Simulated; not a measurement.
# What HF and r²SCAN cost for C4H9BO2

C4H9BO2 (SMILES BC1CC(OC)O1) has 16 atoms, and is taken here as neutral and with spin multiplicity 1. A run at the r²SCAN-D4/def2-SVP level (143 basis functions) took 3.3 s, on 2 threads of an Arm Neoverse V2.

Neighbour distances include: C–O 1.40 to 1.45 Å, C–C 1.54 to 1.55 Å, B–C 1.57 Å, C–H 1.09 to 1.11 Å. Single points, computed with an electronic-structure code. Each run used 2 threads of an Arm Neoverse V2.
- r²SCAN-D4 (def2-SVP, 143 functions; no search from other starts): 3.3 s; energy −332.61274 hartree, HOMO–LUMO gap 3.81 eV
- HF (STO-3G, 44 functions): 0.26 s; energy −326.89061 hartree

No ratio is drawn from the two times, since the runs differ in settings.

The r²SCAN-D4/def2-SVP run was launched with `dft run input.yaml --threads 2 --pin off --max-ram 5220MiB --events-out events.jsonl --progress --plain --runs-dir runs`.

Each time is the wall time of a single run on a host shared with other jobs, which makes it rough. The times of the program are those of a development build of December 2026. Unless noted, its times include a search for a lower state from other starts. The results hold for the settings shown, and need not be converged.
